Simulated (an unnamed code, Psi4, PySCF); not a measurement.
# Timings for GeBrF: PBE, CCSD(T) and more

GeBrF (SMILES [F][Ge][Br]) has 3 atoms, and is taken here as neutral and with spin multiplicity 1. A run at the CCSD(T)/def2-TZVPP level (127 basis functions) finished in 5.0 s in the unnamed code, on 4 threads of an Arm Neoverse V1.

Neighbour distances: Ge–Br 2.34 Å, Ge–F 1.75 Å. Single points, computed with the unnamed code. Each run used 4 threads of an Arm Neoverse V1.

| Method | Basis | Energy (hartree) | Correlation energy (hartree) | HOMO–LUMO gap (eV) | Dipole (D) | Wall time | Notes |
| --- | --- | --- | --- | --- | --- | --- | --- |
| BLYP-D4 | def2-TZVPP (127 functions) | −4751.22835 | – | 3.34 | – | 0.65 s |  |
| revPBE-D4 | def2-TZVPP (127 functions) | −4750.72705 | – | 3.41 | – | 0.65 s |  |
| B97M-V | def2-TZVPP (127 functions) | −4750.24120 | – | 3.78 | – | 3.0 s |  |
| r²SCAN-D4 | def2-TZVPP (127 functions) | −4751.06767 | – | 3.72 | 2.04 | 2.0 s | also forces |
| HSE06-D4 | def2-TZVPP (127 functions) | −4750.48083 | – | 4.49 | – | 1.1 s |  |
| PBE0-D4 | def2-TZVPP (127 functions) | −4750.47947 | – | 5.25 | – | 1.1 s |  |
| r²SCAN0-D4 | def2-TZVPP (127 functions) | −4751.02975 | – | 5.46 | – | 2.1 s |  |
| PBE-QIDH | def2-TZVPP (127 functions) | −4749.82241 | – | – | – | 1.9 s | 19 frozen orbitals |
| MP2 | def2-QZVPP (235 functions) | −4748.80477 | −1.35534 | – | – | 4.9 s | 19 frozen orbitals |
| RPA@PBE | def2-TZVPP (127 functions) | −4748.40628 | −1.11250 | – | – | 1.7 s | 19 frozen orbitals |
| CCSD(T) | def2-TZVPP (127 functions) | −4748.13013 | −0.77723 | – | – | 5.0 s | 19 frozen orbitals |

At the same numerical settings on the same kind of machine, PBE-QIDH/def2-TZVPP took about 0.63 times as long as B97M-V/def2-TZVPP, RPA@PBE/def2-TZVPP about 0.56 times and CCSD(T)/def2-TZVPP about 1.6 times. A ratio under one can come from fewer iterations or a quieter host. No ratio to B97M-V/def2-TZVPP is drawn for MP2/def2-QZVPP, since the runs differ in settings.

Neighbour distances: Ge–Br 2.34 Å, Ge–F 1.75 Å. Single points, computed with PySCF 2.14.0. Settings: def2-TZVPP (127 functions). Hardware for each run: 1 thread of an Intel Xeon 6975P-C (Granite Rapids).

| Method | Energy (hartree) | Correlation energy (hartree) | HOMO–LUMO gap (eV) | Dipole (D) | Notes |
| --- | --- | --- | --- | --- | --- |
| PBE-D4 | −4750.34673 | – | 3.39 | 2.02 |  |
| r²SCAN-D4 | −4751.06766 | – | 3.72 | 2.04 |  |
| PBE0-D4 | −4750.47954 | – | 5.25 | 2.19 |  |
| B2PLYP | −4750.33301 | – | – | – | 19 frozen orbitals |
| CCSD(T) | −4748.13014 | −0.77723 | – | – | 19 frozen orbitals |

No ratio to PBE-D4 is drawn for the higher levels, since the runs differ in settings.

Neighbour distances: Ge–Br 2.34 Å, Ge–F 1.75 Å. Single points, run with Psi4 1.11. Settings: density fitting. Each run used 2 threads of an Intel Xeon 6975P-C (Granite Rapids).

| Method | Basis | Energy (hartree) | Correlation energy (hartree) | HOMO–LUMO gap (eV) | Dipole (D) | Notes |
| --- | --- | --- | --- | --- | --- | --- |
| PBE-D4 | def2-TZVPP (127 functions) | −4750.34680 | – | 3.39 | 2.02 |  |
| r²SCAN-D4 | def2-TZVPP (127 functions) | −4751.06767 | – | 3.72 | 2.04 |  |
| ωB97M-V | def2-TZVPP (127 functions) | −4750.85578 | – | 9.31 | 2.33 |  |
| MP2 | def2-QZVPP (235 functions) | −4748.80435 | −1.35503 | – | – | 19 frozen orbitals; density fitting for correlation |
| CCSD(T) | def2-TZVPP (127 functions) | −4748.13071 | −0.77792 | – | – | 19 frozen orbitals; density fitting for correlation |

No ratio to PBE-D4/def2-TZVPP is drawn for the higher levels, since the runs differ in settings.

The CCSD(T)/def2-TZVPP (unnamed code) run was launched with `dft run in.yaml --threads 4 --pin off --events-out ev --progress --plain --max-ram 10444MiB`.

Times are wall-clock times, each measured once on a shared host, where other jobs can slow it. The unnamed code was a development build of December 2026, and later builds may differ in speed. Unless noted, its times include a search for a lower state from other starts. Results belong to these settings; their convergence is not shown here.
